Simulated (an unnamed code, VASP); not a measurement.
Timings for Co: PBE, HSE06 and more

The system is a crystal of composition Co. A relaxation of cell and atoms at the HSE06 level (2 atoms, 6×6×4 k mesh) took 4.0 min in the unnamed code, on one NVIDIA H100 GPU and 2 threads of an AMD EPYC 7R13 (Zen 3).

Starting cell: 2 atoms, space group P-3m1, edges of 2.487, 2.487 and 4.063 Å, angles of 90°, 90° and 120°, 10.89 Å³ per atom. Relaxations of cell and atoms, computed with the unnamed code. Settings: spin-polarised.

Method  Basis        k mesh    Relaxed volume (Å³/atom)  Gap (eV)  Net moment (μB)  Wall time  Hardware                                                 Notes
BLYP    PAW, 420 eV  12×12×7   11.37                     none      3.27             73 s       2 threads, Intel Xeon at 2.5 GHz (Skylake/Cascade Lake)
PBE     PAW, 420 eV  12×12×7   10.87                     none      3.25             52 s       2 threads, Intel Xeon at 2.5 GHz (Skylake/Cascade Lake)
r²SCAN  PAW, 500 eV  18×18×10  10.68                     none      3.55             3.9 min    1 thread, Arm Neoverse V2                                also populations and fields on a grid
HSE06   PAW, 420 eV  6×6×4     11.27                     none      3.53             4.0 min    1 × NVIDIA H100 + 2 threads, AMD EPYC 7R13 (Zen 3)

No ratio to PBE is drawn for r²SCAN or HSE06, since the runs differ in hardware and settings.

The cell is the same as at the start above. Single points with forces, stress and populations, run with VASP 6.6.1. Settings: plane waves to 520 eV with PAW (Co); spin-polarised.

Method  k mesh   Gap (eV)  Pressure (GPa)  Largest force (eV/Å)  Net moment (μB)
PBE     12×12×7  none      0.0             0.481                 3.26
r²SCAN  12×12×7  none      −3.4            0.190                 3.58
PBE0    6×6×4    none      4.5             0.269                 3.53

Each step of the PBE0 run was launched with:
    mpirun -np 2 vasp_std > vasp.out

Each time is the wall time of a single run on a host shared with other jobs, which makes it rough. Other jobs may have used the GPU too. The times of the unnamed code are those of a development build of December 2026. With spin, its times can include a search for a lower state. The 6×6×4 mesh is coarse, and a denser one would cost more. Some runs may not have reached the lowest state. Results belong to these settings; their convergence is not shown here.
